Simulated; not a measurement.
The cost of calculations on SiH4Br

SiH4Br has 6 atoms, and is taken here with a charge of −1 and with spin multiplicity 1. A run at the CCSD(T)/def2-TZVPPD level (173 basis functions) took 14 s, on 2 threads of an Intel Xeon 6975P-C (Granite Rapids).

Neighbour distances: Si–Br 2.84 Å, Si–H 1.48 to 1.52 Å. Single points, computed with an electronic-structure code. Settings: def2-TZVPPD (173 functions). Each run used 2 threads of an Intel Xeon 6975P-C (Granite Rapids).

Method     Energy (hartree)  Correlation energy (hartree)  HOMO–LUMO gap (eV)  Wall time  Notes
PBE-D4     −2865.58283       –                             –                   1.4 s
r²SCAN-D4  −2866.08450       –                             –                   2.1 s
B3LYP-D4   −2866.19664       –                             –                   1.8 s
PBE0-D4    −2865.70627       –                             5.49                1.6 s
ωB97M-V    −2865.94824       –                             –                   4.2 s
CCSD(T)    −2864.22871       −0.48992                      –                   14 s       14 frozen orbitals

At the same numerical settings on the same kind of machine, r²SCAN-D4 took about 1.5 times as long as PBE-D4, ωB97M-V about 3.0 times and CCSD(T) about 9.7 times.

The CCSD(T) run was launched with:
    dft run in.yaml --threads 2 --pin off --events-out ev --progress --plain --max-ram 5222MiB

Times are wall-clock times, each measured once on a host shared with other jobs, which makes it rough. The program was a development build of December 2026, and later builds may differ in speed. Unless noted, its times include a search for a lower state from other starts. The results hold for the settings shown, and need not be converged.
